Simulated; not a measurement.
# CH3AuMg: results and run times by method

CH3AuMg (SMILES [CH3][Mg][Au]) has 6 atoms, and is taken here as neutral and with spin multiplicity 3, which need not be its ground state. A run at the PBE0/def2-TZVPD level (142 basis functions) needed 15 s, on 2 threads of an AMD EPYC (Zen 3). Every run below took under a minute.

Neighbour distances: Mg–Au 2.48 Å, Mg–C 2.09 Å, C–H 1.10 Å. Single point, run with an electronic-structure code. Settings: def2-TZVPD (142 functions); unrestricted; core potential. PBE0 took 15 s on 2 threads of an AMD EPYC (Zen 3). Result: energy −375.49770 hartree.

Another geometry was used too. Neighbour distances: Mg–Au 2.48 Å, Mg–C 2.11 Å, C–H 1.09 to 1.10 Å. Single point, run with an electronic-structure code. Settings: def2-SVP (79 functions); unrestricted; no search from other starts; core potential. r²SCAN-D4 took 4.5 s on 2 threads of an AMD EPYC (Zen 3). Result: energy −375.54329 hartree.

The PBE0/def2-TZVPD run was launched with `dft run input.yaml --threads 2 --pin off --max-ram 4350MiB --events-out events.jsonl --progress --plain --runs-dir runs`.

Times are wall-clock times, each measured once on a shared host, where other jobs can slow it. The program was a development build of December 2026, and later builds may differ in speed. Unless noted, its times include a search for a lower state from other starts. The results hold for the settings shown, and need not be converged.
